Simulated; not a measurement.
# Timings for C2H10AlNSi: HF and r²SCAN

C2H10AlNSi has 15 atoms, and is taken here as neutral and with spin multiplicity 1. A run at the r²SCAN-D4/def2-SVP level (128 basis functions) needed 5.1 s, on 2 threads of an AMD EPYC (Zen 3).

Neighbour distances include: Si–C 1.89 Å, Al–N 2.01 Å, Al–C 1.99 to 2.01 Å, C–N 1.54 Å. Single points, computed with an electronic-structure code. Hardware for each run: 2 threads of an AMD EPYC (Zen 3).
- r²SCAN-D4 (def2-SVP, 128 functions; no search from other starts): 5.1 s; energy −668.48773 hartree, HOMO–LUMO gap 5.93 eV
- HF (STO-3G, 43 functions): 0.65 s; energy −659.00712 hartree

No cost ratio is given, since the runs differ in settings.

The r²SCAN-D4/def2-SVP run was launched with `dft run input.yaml --threads 2 --pin off --max-ram 5220MiB --events-out events.jsonl --progress --plain --runs-dir runs`.

Times are wall-clock times, each measured once on a shared host, where other jobs can slow it. The times of the program are those of a development build of December 2026. Unless noted, its times include a search for a lower state from other starts. The results hold for the settings shown, and need not be converged.
